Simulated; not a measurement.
# The cost of calculations on C2H7BN2Si

C2H7BN2Si (SMILES CB[Si]1(N)C=N1) has 13 atoms, and is taken here as neutral and with spin multiplicity 1. A run at the CCSD(T)/def2-TZVPP level (295 basis functions) finished in 14 min, on 4 threads of an Arm Neoverse V2.

Neighbour distances include: Si–N 1.71 to 1.81 Å, Si–C 1.79 Å, B–Si 1.98 Å, C–N 1.27 Å. Single points, computed with an electronic-structure code. Hardware for each run: 4 threads of an Arm Neoverse V2.

| Method | Basis | Energy (hartree) | Correlation energy (hartree) | HOMO–LUMO gap (eV) | Dipole (D) | Wall time | Notes |
| --- | --- | --- | --- | --- | --- | --- | --- |
| PBE-D4 | def2-TZVPP (295 functions) | −503.91396 | – | 2.04 | 2.32 | 2.8 s | also forces |
| r²SCAN-D4 | def2-TZVPP (295 functions) | −504.18339 | – | 2.39 | 2.42 | 5.5 s | also forces |
| PBE0-D4 | def2-TZVPP (295 functions) | −503.95731 | – | 3.87 | – | 3.2 s |  |
| ωB97M-V | def2-TZVPP (295 functions) | −504.22032 | – | 7.82 | 2.80 | 12 s | also forces |
| ωB97X-V | def2-TZVPP (295 functions) | −504.22063 | – | 8.10 | – | 8.5 s |  |
| B2PLYP | def2-TZVPP (295 functions) | −504.02660 | – | – | – | 6.5 s | 10 frozen orbitals |
| MP2 | def2-QZVPP (565 functions) | −503.41963 | −1.01441 | – | – | 26 s | 10 frozen orbitals |
| CCSD(T) | def2-TZVPP (295 functions) | −503.42695 | −1.04095 | – | – | 14 min | 10 frozen orbitals |

With matching settings and hardware, r²SCAN-D4/def2-TZVPP took about 2.0 times as long as PBE-D4/def2-TZVPP, and ωB97M-V/def2-TZVPP about 4.3 times. No ratio to PBE-D4/def2-TZVPP is drawn for the other higher levels, since the runs differ in settings.

The CCSD(T)/def2-TZVPP run was launched with `dft run in.yaml --threads 4 --pin off --events-out ev --progress --plain --max-ram 10444MiB`.

Each time is the wall time of a single run on a shared host, where other jobs can slow it. The times of the program are those of a development build of December 2026. Unless noted, its times include a search for a lower state from other starts. The results hold for the settings shown, and need not be converged.
